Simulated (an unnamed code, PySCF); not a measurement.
# C4H6F2O: results and run times by method

C4H6F2O (SMILES CC1(C(F)F)CO1) has 13 atoms, and is taken here as neutral and with spin multiplicity 1. An NMR calculation at the B97-2/pcSseg-1 level (149 basis functions) took 14 s in PySCF, on 1 thread of an Arm Neoverse V1.

Neighbour distances: C–F 1.35 Å, C–O 1.41 Å, C–C 1.46 to 1.51 Å, C–H 1.10 Å. NMR calculations, computed with PySCF 2.14.0 (with in-house routines). Settings: pcSseg-1 (149 functions); density fitting. Each run used 1 thread of an Arm Neoverse V1.
- KT2: 22 s; mean C shielding 124.1 ppm, mean H shielding 28.86 ppm, HOMO–LUMO gap 7.27 eV
- PBE: 21 s; mean C shielding 118.8 ppm, mean H shielding 28.84 ppm, HOMO–LUMO gap 7.13 eV
- B97-2: 14 s; mean C shielding 125.3 ppm, mean H shielding 29.04 ppm, HOMO–LUMO gap 9.45 eV
- LC-ωPBE: 26 s; mean C shielding 129.4 ppm, mean H shielding 28.96 ppm, HOMO–LUMO gap 14.72 eV
- ωB97X-D: 18 s; mean C shielding 125.4 ppm, mean H shielding 29.03 ppm, HOMO–LUMO gap 13.53 eV

On like hardware and at like settings, ωB97X-D took about 0.84 times as long as PBE. A ratio under one can come from fewer iterations or a quieter host.

Another geometry was used too. Neighbour distances: C–F 1.35 to 1.36 Å, C–O 1.40 Å, C–C 1.47 to 1.53 Å, C–H 1.08 to 1.10 Å. Single point, run with the unnamed code. Settings: def2-SVP (128 functions); no search from other starts; r²SCAN-D4. Result: energy −430.36489 hartree.

The r²SCAN-D4/def2-SVP run was launched with `dft run input.yaml --threads 2 --pin off --max-ram 4350MiB --events-out events.jsonl --progress --plain --runs-dir runs`.

Times are wall-clock times, each measured once on a shared host, where other jobs can slow it. The results hold for the settings shown, and need not be converged.
